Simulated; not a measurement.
# What HF and r²SCAN cost for LiGeNHOCl

LiGeNHOCl has 6 atoms, and is taken here as neutral and with spin multiplicity 1. A run at the r²SCAN-D4/def2-SVP level (92 basis functions) finished in 3.9 s, on 1 thread of an Arm Neoverse V1. Every run below took under ten seconds.

Neighbour distances include: Ge–Cl 2.28 Å, Ge–O 1.70 Å, Li–Cl 2.22 Å, N–O 1.44 Å. Single points, computed with an electronic-structure code. Hardware for each run: 1 thread of an Arm Neoverse V1.

| Method | Basis | Energy (hartree) | Wall time | Notes |
| --- | --- | --- | --- | --- |
| r²SCAN-D4 | def2-SVP (92 functions) | −2674.72987 | 3.9 s | no search from other starts |
| HF | STO-3G (43 functions) | −2641.90859 | 0.38 s |  |

No cost ratio is given, since the runs differ in settings.

The r²SCAN-D4/def2-SVP run was launched with `dft run input.yaml --threads 1 --pin off --max-ram 2610MiB --events-out events.jsonl --progress --plain --runs-dir runs`.

Each time is the wall time of a single run on a host shared with other jobs, which makes it rough. The times of the program are those of a development build of December 2026. Unless noted, its times include a search for a lower state from other starts. Results belong to these settings; their convergence is not shown here.
